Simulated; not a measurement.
# The cost of calculations on C2HAlNaO

C2HAlNaO has 6 atoms, and is taken here as neutral and with spin multiplicity 2. A run at the r²SCAN-D4/def2-SVP level (80 basis functions) needed 6.9 s, on 1 thread of an Arm Neoverse V2. Every run below took under ten seconds.

Neighbour distances include: Na–Al 2.79 Å, Al–O 1.76 Å, Al–C 2.03 to 2.22 Å, Na–O 1.97 Å. Single points, run with an electronic-structure code. Settings: unrestricted. Each run used 1 thread of an Arm Neoverse V2.

| Method | Basis | Energy (hartree) | Wall time | Notes |
| --- | --- | --- | --- | --- |
| r²SCAN-D4 | def2-SVP (80 functions) | −556.30019 | 6.9 s | no search from other starts |
| HF | STO-3G (34 functions) | −547.98311 | 0.50 s |  |

No cost ratio is given, since the runs differ in settings. ⟨S²⟩ of the unrestricted determinant reaches 1.01, against 0.75 for a pure spin state.

The r²SCAN-D4/def2-SVP run was launched with `dft run input.yaml --threads 1 --pin off --max-ram 2610MiB --events-out events.jsonl --progress --plain --runs-dir runs`.

Times are wall-clock times, each measured once on a shared host, where other jobs can slow it. The program was a development build of December 2026, and later builds may differ in speed. Unless noted, its times include a search for a lower state from other starts. Results belong to these settings; their convergence is not shown here.
